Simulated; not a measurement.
# C3HBF: results and run times by method

C3HBF (SMILES B=C=C=[C]F) has 6 atoms, and is taken here as neutral and with spin multiplicity 2. A run at the r²SCAN-D4/def2-SVP level (75 basis functions) took 30 s, on 1 thread of an Arm Neoverse V1.

Neighbour distances: C–F 1.29 Å, C–C 1.22 to 1.32 Å, B–C 1.36 Å, B–H 1.14 Å. Single points, computed with an electronic-structure code. Settings: unrestricted. Each run used 1 thread of an Arm Neoverse V1.

| Method | Basis | Energy (hartree) | Wall time | Notes |
| --- | --- | --- | --- | --- |
| r²SCAN-D4 | def2-SVP (75 functions) | −239.09693 | 30 s | no search from other starts |
| HF | STO-3G (26 functions) | −234.98972 | 2.1 s |  |

No ratio is drawn from the two times, since the runs differ in settings. ⟨S²⟩ of the unrestricted determinant reaches 1.44, against 0.75 for a pure spin state.

The r²SCAN-D4/def2-SVP run was launched with `dft run input.yaml --threads 1 --pin off --max-ram 2610MiB --events-out events.jsonl --progress --plain --runs-dir runs`.

Times are wall-clock times, each measured once on a shared host, where other jobs can slow it. The times of the program are those of a development build of December 2026. Unless noted, its times include a search for a lower state from other starts. Results belong to these settings; their convergence is not shown here.
